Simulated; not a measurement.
# What r²SCAN and CCSD(T) cost for C2H4F2SeSi

C2H4F2SeSi has 10 atoms, and is taken here as neutral and with spin multiplicity 1. A run at the CCSD(T)/def2-SVP level (126 basis functions) finished in 32 s, on 2 threads of an Intel Xeon at 2.7 GHz. Every run below took under a minute.

Neighbour distances include: Si–Se 2.73 Å, C–Se 2.01 Å, Si–F 1.62 Å, Si–C 1.87 Å. Single points, run with an electronic-structure code. Each run used 2 threads of an Intel Xeon at 2.7 GHz.
- MP2 (def2-TZVPP, 270 functions; 18 frozen orbitals): 14 s; energy −2967.21568 hartree, correlation energy −1.22079 hartree
- CCSD(T) (def2-SVP, 126 functions; 18 frozen orbitals): 32 s; energy −2966.25977 hartree, correlation energy −1.02476 hartree

No cost ratio is given, since the runs differ in settings.

Another geometry was used too. Neighbour distances include: Si–Se 2.80 Å, C–Se 2.00 Å, Si–F 1.60 Å, Si–C 1.89 Å. Single point, computed with an electronic-structure code. Settings: def2-SVP (126 functions); no search from other starts. r²SCAN-D4 took 2.5 s on 2 threads of an Intel Xeon at 2.7 GHz. Result: energy −2968.72012 hartree.

The CCSD(T)/def2-SVP run was launched with `dft run input.yaml --threads 2 --pin off --max-ram 4350MiB --events-out events.jsonl --progress --plain --runs-dir runs`.

Each time is the wall time of a single run on a shared host, where other jobs can slow it. The times of the program are those of a development build of December 2026. Unless noted, its times include a search for a lower state from other starts. The results hold for the settings shown, and need not be converged.
